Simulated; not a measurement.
# The cost of calculations on C2HGaSi

C2HGaSi has 5 atoms, and is taken here as neutral and with spin multiplicity 1. A run at the CCSD(T)/def2-TZVP level (153 basis functions) took 56 s, on 1 thread of an Arm Neoverse V1. Every run below took under a minute.

Neighbour distances: Ga–C 2.18 to 2.38 Å, Si–C 1.76 Å, C–C 1.30 Å, C–H 1.09 Å. Single points, run with an electronic-structure code. Hardware for each run: 1 thread of an Arm Neoverse V1.

| Method | Basis | Energy (hartree) | Correlation energy (hartree) | HOMO–LUMO gap (eV) | Dipole (D) | Wall time | Notes |
| --- | --- | --- | --- | --- | --- | --- | --- |
| PBE0 | def2-TZVPD (180 functions) | −2290.61864 | – | 2.73 | 0.65 | 10 s | also forces |
| CCSD(T) | def2-TZVP (153 functions) | −2289.07785 | −0.65540 | – | – | 56 s | 16 frozen orbitals |

No ratio is drawn from the two times, since the runs differ in settings.

The CCSD(T)/def2-TZVP run was launched with `dft run input.yaml --threads 1 --pin off --max-ram 2610MiB --events-out events.jsonl --progress --plain --runs-dir runs`.

Times are wall-clock times, each measured once on a shared host, where other jobs can slow it. The program was a development build of December 2026, and later builds may differ in speed. Unless noted, its times include a search for a lower state from other starts. The results hold for the settings shown, and need not be converged.
